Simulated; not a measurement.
# The cost of calculations on CeCl3

CeCl3 has 4 atoms, and is taken here as neutral and with spin multiplicity 2. A run at the CCSD(T)/def2-SVP level (132 basis functions) took 3.1 min, on 4 threads of an Arm Neoverse V2, building on an earlier run. Every run below took under ten minutes.

Neighbour distances: Ce–Cl 2.53 Å. Single points, run with an electronic-structure code. Settings: unrestricted; core potential. Each one ran with 4 threads of an Arm Neoverse V2.

| Method | Basis | Energy (hartree) | Correlation energy (hartree) | Dipole (D) | Wall time | Notes |
| --- | --- | --- | --- | --- | --- | --- |
| PBE-D4 | def2-TZVP (204 functions) | −1855.37234 | – | 4.44 | 24 s | no search from other starts; started from an earlier run; also forces |
| B97M-V | def2-TZVP (204 functions) | −1855.51237 | – | – | 3.5 min | no search from other starts; started from an earlier run |
| r²SCAN-D4 | def2-TZVP (204 functions) | −1855.98230 | – | – | 37 s | no search from other starts; started from an earlier run |
| r²SCAN0-D4 | def2-TZVP (204 functions) | −1855.90792 | – | – | 52 s | no search from other starts; started from an earlier run |
| r²SCANh-D4 | def2-TZVP (204 functions) | −1855.95167 | – | – | 51 s | no search from other starts; started from an earlier run |
| ωB97M-V | def2-TZVP (204 functions) | −1855.85525 | – | – | 2.0 min | no search from other starts; started from an earlier run |
| PBE0-DH | def2-mTZVP (135 functions) | −1855.31576 | – | – | 6.7 min | 19 frozen orbitals; also forces |
| MP2 | def2-TZVP (204 functions) | −1853.85851 | −1.44196 | – | 48 s | 19 frozen orbitals; no search from other starts; started from an earlier run |
| RPA@PBE | def2-TZVP (204 functions) | −1854.36905 | −2.05200 | – | 16 s | 19 frozen orbitals; no search from other starts; started from an earlier run |
| CCSD(T) | def2-SVP (132 functions) | −1853.18344 | −1.24308 | – | 3.1 min | 19 frozen orbitals; no search from other starts; started from an earlier run |

No ratio to PBE-D4/def2-TZVP is drawn for the higher levels, since the runs differ in settings.

The CCSD(T)/def2-SVP run was launched with `dft run in.yaml --threads 4 --pin off --events-out ev --progress --plain --max-ram 8704MiB`.

Times are wall-clock times, each measured once on a shared host, where other jobs can slow it. The times of the program are those of a development build of December 2026. Unless noted, its times include a search for a lower state from other starts. Results belong to these settings; their convergence is not shown here.
